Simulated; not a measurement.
# The cost of calculations on MgSi63C64

The system is a supercell of composition MgSi63C64 with a charge of −2 per cell. A run at the HSE06 level (128 atoms, 1×1×1 shifted k mesh) finished in 29 s, on one NVIDIA H100 GPU and 4 threads of an AMD EPYC 7R13 (Zen 3), building on an earlier run. Every run below took under a minute.

Cell: 128 atoms, edges of 12.388 Å, angles of 60°, 10.50 Å³ per atom. Single points with forces, computed with an electronic-structure code. Settings: no spin polarisation. Hardware for each run: one NVIDIA H100 GPU and 4 threads of an AMD EPYC 7R13 (Zen 3).

| Method | Basis | k mesh | Gap (eV) | Largest force (eV/Å) | Wall time | Notes |
| --- | --- | --- | --- | --- | --- | --- |
| PBE | PAW (an earlier set), 420 eV | 2×2×2 shifted | 1.11 | 0.131 | 13 s | started from an earlier run; also populations and analysis of states |
| r²SCAN | PAW (an earlier set), 500 eV | 2×2×2 shifted | 1.45 | 0.091 | 8.4 s |  |
| HSE06 | PAW (an earlier set), 420 eV | 1×1×1 shifted | 2.00 | 0.072 | 29 s | started from an earlier run; also populations and analysis of states |

No ratio to PBE is drawn for r²SCAN or HSE06, since the runs differ in settings.

Each time is the wall time of a single run on a host shared with other jobs, which makes it rough. Other jobs may have used the GPU too. The program was a development build of December 2026, and later builds may differ in speed. Gaps lie between the cell's highest filled and lowest empty level on the k mesh. The results hold for the settings shown, and need not be converged.
